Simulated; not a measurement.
# The cost of calculations on Al2H2ClF

Al2H2ClF has 6 atoms, and is taken here as neutral and with spin multiplicity 1. A run at the CCSD(T)/def2-TZVPP level (185 basis functions) needed 30 s, on 2 threads of an Arm Neoverse V2. Every run below took under a minute.

Neighbour distances: Al–Cl 2.21 Å, Al–F 1.66 Å, H–H 0.75 Å. No bond of normal length joins AlF, AlCl and H2, which come within 3.12 Å. Single points, computed with an electronic-structure code. Settings: def2-TZVPP (185 functions). Each one ran with 2 threads of an Arm Neoverse V2.
- PBE-D4: 1.6 s; energy −1045.71566 hartree
- r²SCAN-D4: 3.5 s; energy −1046.13134 hartree
- B3LYP-D4: 2.0 s; energy −1046.34364 hartree
- PBE0-D4: 2.3 s; energy −1045.79052 hartree, HOMO–LUMO gap 4.30 eV
- ωB97M-V: 8.0 s; energy −1046.19015 hartree
- CCSD(T) (16 frozen orbitals): 30 s; energy −1044.75345 hartree, correlation energy −0.65608 hartree

At the same numerical settings on the same kind of machine, r²SCAN-D4 took about 2.2 times as long as PBE-D4, ωB97M-V about 5.0 times and CCSD(T) about 18 times.

The CCSD(T) run was launched with `dft run in.yaml --threads 2 --pin off --events-out ev --progress --plain --max-ram 4352MiB`.

Each time is the wall time of a single run on a host shared with other jobs, which makes it rough. The program was a development build of December 2026, and later builds may differ in speed. Unless noted, its times include a search for a lower state from other starts. Results belong to these settings; their convergence is not shown here.
